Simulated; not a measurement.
# Timings for CH2AlLiO: HF and r²SCAN

CH2AlLiO has 6 atoms, and is taken here as neutral and with spin multiplicity 1. A run at the r²SCAN-D4/def2-SVP level (65 basis functions) took 2.9 s, on 1 thread of an Intel Xeon at 2.5 GHz (Skylake/Cascade Lake). Every run below took under ten seconds.

Neighbour distances include: Al–O 1.75 Å, Al–C 1.99 Å, Li–Al 2.72 Å, C–O 1.52 Å. Single points, run with an electronic-structure code. Each run used 1 thread of an Intel Xeon at 2.5 GHz (Skylake/Cascade Lake).
- r²SCAN-D4 (def2-SVP, 65 functions; no search from other starts): 2.9 s; energy −364.20649 hartree
- HF (STO-3G, 26 functions): 0.50 s; energy −358.71148 hartree

No ratio is drawn from the two times, since the runs differ in settings.

The r²SCAN-D4/def2-SVP run was launched with `dft run input.yaml --threads 1 --pin off --max-ram 2610MiB --events-out events.jsonl --progress --plain --runs-dir runs`.

Times are wall-clock times, each measured once on a shared host, where other jobs can slow it. The program was a development build of December 2026, and later builds may differ in speed. Unless noted, its times include a search for a lower state from other starts. The results hold for the settings shown, and need not be converged.
